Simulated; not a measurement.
# C2HLiSe at 3 levels of theory: results, times and hardware

C2HLiSe (SMILES [Li][C]#C[SeH]) has 5 atoms, and is taken here as neutral and with spin multiplicity 1. A run at the CCSD(T)/def2-TZVPP level (143 basis functions) finished in 49 s, on 2 threads of an AMD EPYC (Zen 3). Every run below took under a minute.

Neighbour distances: C–Se 1.85 Å, C–C 1.22 Å, Li–C 1.85 Å, Se–H 1.45 Å. Single points, run with an electronic-structure code. Each run used 2 threads of an AMD EPYC (Zen 3).

| Method | Basis | Energy (hartree) | Wall time | Notes |
| --- | --- | --- | --- | --- |
| r²SCAN-D4 | def2-SVP (74 functions) | −2485.39588 | 2.4 s | no search from other starts |
| HF | STO-3G (34 functions) | −2456.18255 | 0.66 s |  |

No cost ratio is given, since the runs differ in settings.

Another geometry was used too. Neighbour distances: C–Se 1.83 Å, C–C 1.23 Å, Li–C 1.89 Å, Se–H 1.48 Å. Single point, run with an electronic-structure code. Settings: def2-TZVPP (143 functions). CCSD(T) (11 frozen orbitals) took 49 s on 2 threads of an AMD EPYC (Zen 3). Result: energy −2484.22595 hartree, correlation energy −0.65464 hartree.

The CCSD(T)/def2-TZVPP run was launched with `dft run input.yaml --threads 2 --pin off --max-ram 4350MiB --events-out events.jsonl --progress --plain --runs-dir runs`.

Each time is the wall time of a single run on a shared host, where other jobs can slow it. The times of the program are those of a development build of December 2026. Unless noted, its times include a search for a lower state from other starts. The results hold for the settings shown, and need not be converged.
